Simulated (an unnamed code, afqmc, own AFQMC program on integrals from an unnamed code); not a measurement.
CoN2 at 8 levels of theory: results, times and hardware

CoN2 has 3 atoms, and is taken here with a charge of +1 and with spin multiplicity 3, which need not be its ground state. A run at the CCSDT(Q)/def2-SVP level (59 basis functions) needed 17 s in the unnamed code, on one NVIDIA H100 GPU and 1 thread of an AMD EPYC 7R13 (Zen 3).

Neighbour distances: Co–N 2.14 Å, N–N 1.09 Å. The geometry need not be a minimum. Single points, run with the unnamed code. Settings: def2-SVP (59 functions); unrestricted.

Method    Energy (hartree)  Correlation energy (hartree)  Wall time  Hardware                                           Notes
PBE       −1491.35156       –                             12 s       1 thread, AMD EPYC 7R13 (Zen 3)
r²SCAN    −1491.64126       –                             11 s       1 thread, AMD EPYC 7R13 (Zen 3)
B3LYP     −1491.75455       –                             5.5 s      1 thread, AMD EPYC 7R13 (Zen 3)
PBE0      −1491.36577       –                             4.4 s      1 thread, AMD EPYC 7R13 (Zen 3)
ωB97M-V   −1491.62288       –                             97 s       1 thread, AMD EPYC 7R13 (Zen 3)
B2PLYP    −1491.32220       –                             10 s       1 thread, AMD EPYC 7R13 (Zen 3)                    11 frozen orbitals
CCSDT(Q)  −1490.29375       −0.50755                      17 s       1 × NVIDIA H100 + 1 thread, AMD EPYC 7R13 (Zen 3)  11 frozen orbitals

No ratio to PBE is drawn for the higher levels, because of different hardware or searches for a lower state.

The geometry is the same as above. Single point, computed with afqmc (an in-house AFQMC program). Settings: def2-SVP (59 functions); unrestricted; 18 correlated electrons; integrals made beforehand. AFQMC/CISD (phaseless, with the CISD trial state; statistical error 0.29 millihartree) on one NVIDIA H100 GPU and 2 threads of an AMD EPYC 7R13 (Zen 3). Result: energy −1490.29300 hartree.

The CCSDT(Q) run was launched with:
    dft run in.yaml --threads 1 --pin off --events-out ev --progress --plain --max-ram 15360MiB --backend cuda --devices 0, --max-vram 18GiB

Each time is the wall time of a single run on a shared host, where other jobs can slow it. Other jobs may have used the GPU too. The unnamed code was a development build of December 2026, and later builds may differ in speed. Unless noted, its times include a search for a lower state from other starts. The results hold for the settings shown, and need not be converged.
